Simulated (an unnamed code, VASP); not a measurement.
# What r²SCAN cost for MgHg2O3

The system is a crystal of composition MgHg2O3. A relaxation of cell and atoms at the r²SCAN+rVV10 level (6 atoms, 12×12×4 k mesh) finished in 2.7 h in VASP, with 1 MPI rank on an AMD EPYC 7R13 (Zen 3).

Starting cell: 6 atoms, space group P-3m1, edges of 3.231, 3.231 and 8.315 Å, angles of 90°, 90° and 120°, 12.53 Å³ per atom. Relaxation of cell and atoms, computed with VASP 6.6.1. Settings: plane waves to 660 eV with PAW (Hg, Mg, O); a 12×12×4 k mesh; no spin polarisation. r²SCAN+rVV10 took 2.7 h with 1 MPI rank on an AMD EPYC 7R13 (Zen 3). Result: relaxed volume 12.57 Å³/atom, no gap.

The time of r²SCAN+rVV10 includes a first relaxation with PBE, which took 28 min.

Starting cell: 12 atoms, space group P1, edges of 3.168, 6.370 and 8.188 Å, angles of 89.1°, 90.7° and 119.4°, 12.00 Å³ per atom. Relaxation of cell and atoms, computed with the unnamed code. Further output: fields on a grid. Settings: plane waves to 420 eV with PAW; a 6×6×2 k mesh; no spin polarisation; PBEsol. Result: relaxed volume 13.75 Å³/atom, gap 1.64 eV.

Each step of the r²SCAN+rVV10 run was launched with `mpirun -np 1 vasp_std > vasp.out`.

Each time is the wall time of a single run on a host shared with other jobs, which makes it rough. The unnamed code was a development build of December 2026. Gaps are read on the k mesh, which can miss the band edges. Results belong to these settings; their convergence is not shown here.
